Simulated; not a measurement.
# Cd6S5 at 6 levels of theory: results, times and hardware

Cd6S5 has 11 atoms, and is taken here as neutral and with spin multiplicity 1. A run at the RPA@PBE/def2-SVP level (276 basis functions) needed 34 s, on 4 threads of an Arm Neoverse V1, building on an earlier run. Every run below took under a minute.

Neighbour distances: Cd–Cd 2.92 to 3.52 Å, Cd–S 2.37 to 3.08 Å, S–S 2.13 to 2.14 Å. Single points, run with an electronic-structure code. Settings: no search from other starts. Hardware for each run: 4 threads of an Arm Neoverse V1.

| Method | Basis | Energy (hartree) | Correlation energy (hartree) | HOMO–LUMO gap (eV) | Wall time | Notes |
| --- | --- | --- | --- | --- | --- | --- |
| PBE-D4 | def2-SVP (276 functions) | −2996.16776 | – | 0.94 | 8.5 s | core potential; started from an earlier run |
| r²SCAN-D4 | def2-TZVP (425 functions) | −2998.10685 | – | 0.97 | 39 s | core potential; started from an earlier run |
| HF | STO-3G (207 functions) | −34435.64491 | – | 4.03 | 22 s |  |
| PBE0-D4 | def2-SVP (276 functions) | −2996.24510 | – | 1.67 | 19 s | core potential; started from an earlier run |
| MP2 | def2-SVP (276 functions) | −2991.07464 | −2.88922 | – | 26 s | 25 frozen orbitals; core potential; started from an earlier run |
| RPA@PBE | def2-SVP (276 functions) | −2992.00640 | −4.01116 | – | 34 s | 25 frozen orbitals; core potential; started from an earlier run |

No ratio to PBE-D4/def2-SVP is drawn for the higher levels, because of different settings or a start from an earlier run.

The RPA@PBE/def2-SVP run was launched with `dft run in.yaml --threads 4 --pin off --events-out ev --progress --plain --max-ram 6963MiB`.

Each time is the wall time of a single run on a host shared with other jobs, which makes it rough. The times of the program are those of a development build of December 2026. Results belong to these settings; their convergence is not shown here.
